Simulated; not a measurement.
The cost of calculations on AlSiH3OCl2

AlSiH3OCl2 (SMILES [SiH3][O][Al]([Cl])[Cl]) has 8 atoms, and is taken here as neutral and with spin multiplicity 3, which need not be its ground state. A run at the CCSD(T)/cc-pVDZ level (101 basis functions) needed 4.7 min, on 1 thread of an Arm Neoverse V2. Every run below took under five minutes.

Neighbour distances: Al–Cl 2.07 Å, Si–O 1.63 Å, Al–O 1.66 Å, Si–H 1.49 Å. Single points, computed with an electronic-structure code. Settings: unrestricted. Hardware for each run: 1 thread of an Arm Neoverse V2.

Method   Basis                    Energy (hartree)  Correlation energy (hartree)  Wall time  Notes
PBE      cc-pVDZ (101 functions)  −1528.60917       –                             56 s
revPBE   cc-pVDZ (101 functions)  −1529.04420       –                             56 s
r²SCAN   cc-pVDZ (101 functions)  −1529.20536       –                             2.4 min
HF       cc-pVDZ (101 functions)  −1526.45195       –                             57 s
B3LYP    6-31G* (97 functions)    −1529.35390       –                             64 s
PBE0     cc-pVDZ (101 functions)  −1528.71965       –                             66 s
MP2      cc-pVDZ (101 functions)  −1527.01959       −0.56764                      77 s       21 frozen orbitals
CCSD(T)  cc-pVDZ (101 functions)  −1527.10992       −0.65797                      4.7 min    21 frozen orbitals

No ratio to PBE/cc-pVDZ is drawn for the higher levels, because of different settings or searches for a lower state. MP2/cc-pVDZ gives 86 % of the correlation energy of CCSD(T)/cc-pVDZ. The T1 diagnostic reaches 0.069, so coupled cluster is less dependable here than usual.

The CCSD(T)/cc-pVDZ run was launched with:
    dft run input.yaml --threads 1 --pin off --max-ram 2610MiB --events-out events.jsonl --progress --plain --runs-dir runs

Each time is the wall time of a single run on a shared host, where other jobs can slow it. The program was a development build of December 2026, and later builds may differ in speed. Unless noted, its times include a search for a lower state from other starts. The results hold for the settings shown, and need not be converged.
